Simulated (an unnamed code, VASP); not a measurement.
# Na3Sb at 8 levels of theory: results, times and hardware

The system is a crystal of composition Na3Sb. A run at the G₀W₀@PBE level (4 atoms, 4×4×4 k mesh) needed 12 min in the unnamed code, on 2 threads of an Intel Xeon Platinum 8375C (Ice Lake).

Cell: 4 atoms, space group Fm-3m, edges of 5.276 Å, angles of 60°, 25.97 Å³ per atom. Single points, run with the unnamed code. Settings: no spin polarisation.

| Method | Basis | k mesh | Gap (eV) | Pressure (GPa) | Wall time | Hardware | Notes |
| --- | --- | --- | --- | --- | --- | --- | --- |
| PBE | PAW, 420 eV | 4×4×4 | 0.48 | 0.7 | 0.49 s | 4 threads, Arm Neoverse V1 | also forces and stress |
| r²SCAN | PAW, 500 eV | 6×6×6 | 1.14 | 0.0 | 4.5 s | 2 threads, Arm Neoverse V1 | also forces, stress and bands on a path |
| HSE06 | PAW, 420 eV | 4×4×4 | 1.09 | 0.1 | 55 s | 2 threads, Arm Neoverse V1 | also forces, stress and bands on a path |
| PBE0 | PAW, 420 eV | 4×4×4 | 1.69 | 0.1 | 55 s | 2 threads, Arm Neoverse V1 | also forces, stress and bands on a path |
| G₀W₀@HSE06 | PAW, 420 eV | 4×4×4 | 1.48 | – | 5.4 min | 2 threads, Intel Xeon Platinum 8375C (Ice Lake) | 390 empty bands; screening to 140 eV; contour deformation |
| G₀W₀@LDA | PAW, 420 eV | 4×4×4 | 0.95 | – | 2.0 min | 2 threads, Intel Xeon Platinum 8375C (Ice Lake) | 390 empty bands; screening to 140 eV; contour deformation |
| G₀W₀@PBE | PAW, 420 eV | 4×4×4 | 1.06 | – | 12 min | 2 threads, Intel Xeon Platinum 8375C (Ice Lake) | 717 empty bands; screening to 210 eV; contour deformation |

No ratio to PBE is drawn for the higher levels, since the runs differ in hardware and settings. The gap is 0.61 eV wider with HSE06 than with PBE. The 1.48 eV of G₀W₀@HSE06 is a quasiparticle gap; its starting point has 1.09 eV.

The cell is the same as above. Single points, run with VASP 6.6.1. Settings: no spin polarisation. Each one ran with 1 MPI rank on an AMD EPYC 7R13 (Zen 3).

| Method | Basis | k mesh | Gap (eV) | Pressure (GPa) |
| --- | --- | --- | --- | --- |
| PBE | PAW (Na_pv, Sb), 500 eV | 4×4×4 | 0.48 | 0.7 |
| r²SCAN | PAW (Na_pv, Sb), 550 eV | 6×6×6 | 1.16 | 0.0 |
| PBE0 | PAW (Na_pv, Sb), 400 eV | 4×4×4 | 1.75 | −0.3 |

The starting cell is the same as above. Relaxation of cell and atoms, run with the unnamed code. Settings: plane waves to 420 eV with PAW; a 4×4×4 k mesh; no spin polarisation. HSE06 took 77 s on 2 threads of an Arm Neoverse V1. Result: relaxed volume 26.10 Å³/atom, gap 1.07 eV.

Starting cell: 4 atoms, space group Fm-3m, edges of 5.325 Å, angles of 60°, 26.69 Å³ per atom. Relaxations of cell and atoms, run with the unnamed code. Settings: a 6×6×6 k mesh; no spin polarisation. Each one ran with 2 threads of an Arm Neoverse V1.

| Method | Basis | Relaxed volume (Å³/atom) | Gap (eV) | Wall time | Notes |
| --- | --- | --- | --- | --- | --- |
| PBEsol | PAW, 420 eV | 25.82 | 0.49 | 4.4 s |  |
| r²SCAN | PAW, 500 eV | 25.97 | 1.14 | 15 s | also fields on a grid |

No cost ratio is given, since the runs differ in settings.

The G₀W₀@PBE run was launched with `dft run input.yaml --threads 2 --pin off --max-ram 3686MiB --backend cpu --events-out ev --progress --plain --runs-dir out`.

Times are wall-clock times, each measured once on a host shared with other jobs, which makes it rough. The unnamed code was a development build of December 2026, and later builds may differ in speed. Gaps are read on the k mesh, which can miss the band edges. The results hold for the settings shown, and need not be converged.
